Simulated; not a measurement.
Sn12H18O20 at 3 levels of theory: results, times and hardware

Sn12H18O20 has 50 atoms, and is taken here with a charge of +1 and with spin multiplicity 2. A run at the B3LYP-D4/def2-SVP level (682 basis functions) needed 11 s, on one NVIDIA H100 GPU and 4 threads of an AMD EPYC 7R13 (Zen 3), building on an earlier run. Every run below took under a minute.

Neighbour distances: Sn–Sn 3.26 to 3.38 Å, Sn–O 2.06 to 2.14 Å, Sn–H 1.69 to 1.70 Å, O–H 0.97 Å. Single points, run with an electronic-structure code. Settings: def2-SVP (682 functions); unrestricted; no search from other starts; density fitting; core potential. Each run used one NVIDIA H100 GPU and 4 threads of an AMD EPYC 7R13 (Zen 3).

Method    Energy (hartree)  Wall time  Notes
PBE-D4    −4084.84449       9.0 s      started from an earlier run
B3LYP-D4  −4087.29727       11 s       started from an earlier run
PBE0-D4   −4084.89728       14 s

No ratio to PBE-D4 is drawn for B3LYP-D4 or PBE0-D4, because of different settings or a start from an earlier run.

The B3LYP-D4 run was launched with:
    dft run in.yaml --threads 4 --pin off --events-out ev --progress --plain --max-ram 46080MiB --backend cuda --devices 0, --max-vram 37GiB

Times are wall-clock times, each measured once on a host shared with other jobs, which makes it rough. Other jobs may have used the GPU too. The times of the program are those of a development build of December 2026. The results hold for the settings shown, and need not be converged.
